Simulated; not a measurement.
# C2HOZn: results and run times by method

C2HOZn (SMILES [C]1[CH]2[O][Zn-]12) has 5 atoms, and is taken here with a charge of −1 and with spin multiplicity 1. A run at the r²SCAN-D4/def2-SVPD level (105 basis functions) took 8.8 s, on 1 thread of an AMD EPYC (Zen 3). Every run below took under ten seconds.

Neighbour distances include: Zn–O 2.26 Å, Zn–C 1.98 to 2.31 Å, C–O 1.32 Å, C–C 1.34 Å. Single points, computed with an electronic-structure code. Each run used 1 thread of an AMD EPYC (Zen 3).

| Method | Basis | Energy (hartree) | Wall time | Notes |
| --- | --- | --- | --- | --- |
| r²SCAN-D4 | def2-SVPD (105 functions) | −1930.88469 | 8.8 s | no search from other starts |
| HF | STO-3G (34 functions) | −1906.19052 | 8.2 s |  |

No ratio is drawn from the two times, since the runs differ in settings. A busy host probably lengthened the run of HF/STO-3G.

The r²SCAN-D4/def2-SVPD run was launched with `dft run input.yaml --threads 1 --pin off --max-ram 2610MiB --events-out events.jsonl --progress --plain --runs-dir runs`.

Times are wall-clock times, each measured once on a host shared with other jobs, which makes it rough. The times of the program are those of a development build of December 2026. Unless noted, its times include a search for a lower state from other starts. Results belong to these settings; their convergence is not shown here.
